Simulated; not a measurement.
The cost of calculations on K3Cl4

K3Cl4 has 7 atoms, and is taken here with a charge of −1 and with spin multiplicity 1. A run at the CCSD(T)/def2-SVPD level (189 basis functions) finished in 1.8 min, on 4 threads of an Arm Neoverse V1, building on an earlier run. Every run below took under five minutes.

Neighbour distances: K–K 3.54 to 4.43 Å, K–Cl 2.94 to 3.34 Å. Single points, computed with an electronic-structure code. Settings: no search from other starts. Each run used 4 threads of an Arm Neoverse V1.

Method        Basis                       Energy (hartree)  Correlation energy (hartree)  HOMO–LUMO gap (eV)  Wall time  Notes
BLYP-D4       def2-TZVPD (292 functions)  −3641.10855       –                             3.62                10 s       started from an earlier run
PBE-D4        def2-TZVPD (292 functions)  −3639.71217       –                             3.77                9.5 s      started from an earlier run; also forces
r²SCAN-D4     def2-TZVPD (292 functions)  −3640.89979       –                             4.47                17 s       started from an earlier run
HF            STO-3G (75 functions)       −3598.04440       –                             12.25               0.45 s
BHLYP-D4      def2-TZVPD (292 functions)  −3641.17380       –                             6.75                18 s       started from an earlier run
CAM-B3LYP-D4  def2-TZVPD (292 functions)  −3641.26629       –                             7.01                19 s       started from an earlier run
PBE0-D4       def2-TZVPD (292 functions)  −3640.00813       –                             5.40                17 s       started from an earlier run
MP2           def2-TZVPD (292 functions)  −3637.28258       −1.28808                      –                   11 s       35 frozen orbitals; started from an earlier run
CCSD(T)       def2-SVPD (189 functions)   −3636.05182       −0.86183                      –                   1.8 min    35 frozen orbitals; started from an earlier run

No ratio to PBE-D4/def2-TZVPD is drawn for the higher levels, since the runs differ in settings.

The CCSD(T)/def2-SVPD run was launched with:
    dft run in.yaml --threads 4 --pin off --events-out ev --progress --plain --max-ram 4787MiB

Times are wall-clock times, each measured once on a host shared with other jobs, which makes it rough. The program was a development build of December 2026, and later builds may differ in speed. The results hold for the settings shown, and need not be converged.
